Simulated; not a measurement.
Timings for BSi3NH10: HF and r²SCAN

BSi3NH10 (SMILES B[SiH2][SiH2][SiH2]N) has 15 atoms, and is taken here as neutral and with spin multiplicity 1. A run at the r²SCAN-D4/def2-SVP level (132 basis functions) took 5.1 s, on 2 threads of an Intel Xeon at 2.5 GHz (Skylake/Cascade Lake). Every run below took under ten seconds.

Neighbour distances include: Si–Si 2.31 to 2.35 Å, Si–N 1.73 Å, B–Si 1.93 Å, Si–H 1.47 to 1.48 Å. Single points, run with an electronic-structure code. Each one ran with 2 threads of an Intel Xeon at 2.5 GHz (Skylake/Cascade Lake).

Method     Basis                     Energy (hartree)  HOMO–LUMO gap (eV)  Wall time  Notes
r²SCAN-D4  def2-SVP (132 functions)  −953.59604        3.23                5.1 s      no search from other starts
HF         STO-3G (47 functions)     −940.75526        –                   0.85 s

No ratio is drawn from the two times, since the runs differ in settings.

The r²SCAN-D4/def2-SVP run was launched with:
    dft run input.yaml --threads 2 --pin off --max-ram 5220MiB --events-out events.jsonl --progress --plain --runs-dir runs

Times are wall-clock times, each measured once on a host shared with other jobs, which makes it rough. The times of the program are those of a development build of December 2026. Unless noted, its times include a search for a lower state from other starts. The results hold for the settings shown, and need not be converged.
